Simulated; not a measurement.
# What PBE and HSE06 cost for SnO

The system is a periodic cell of composition SnO. A run at the HSE06 level (108 atoms, 1×1×1 shifted k mesh) needed 1.8 min, on one NVIDIA H100 GPU and 4 threads of an AMD EPYC 7R13 (Zen 3). Every run below took under five minutes.

Cell: 108 atoms, space group P4/nmm, edges of 11.306, 11.306 and 13.993 Å, angles of 90°, 16.56 Å³ per atom. Single points with forces, run with an electronic-structure code. Settings: a 1×1×1 shifted k mesh; no spin polarisation. Each one ran with one NVIDIA H100 GPU and 4 threads of an AMD EPYC 7R13 (Zen 3).

| Method | Basis | Gap (eV) | Pressure (GPa) | Largest force (eV/Å) | Wall time | Notes |
| --- | --- | --- | --- | --- | --- | --- |
| PBE | PAW (an earlier set), 420 eV | 0.21 | – | 0.613 | 1.7 s |  |
| r²SCAN | PAW (an earlier set), 500 eV | 0.31 | 3.4 | 0.126 | 2.8 s | also stress |
| HSE06 | PAW (an earlier set), 420 eV | 0.54 | 2.8 | 0.028 | 1.8 min | also stress |

No ratio to PBE is drawn for r²SCAN or HSE06, since the runs differ in settings. From PBE to HSE06 the gap goes from 0.21 to 0.54 eV.

Times are wall-clock times, each measured once on a host shared with other jobs, which makes it rough. Other jobs may have used the GPU too. The program was a development build of December 2026, and later builds may differ in speed. Gaps are read on the k mesh, which can miss the band edges. Results belong to these settings; their convergence is not shown here.
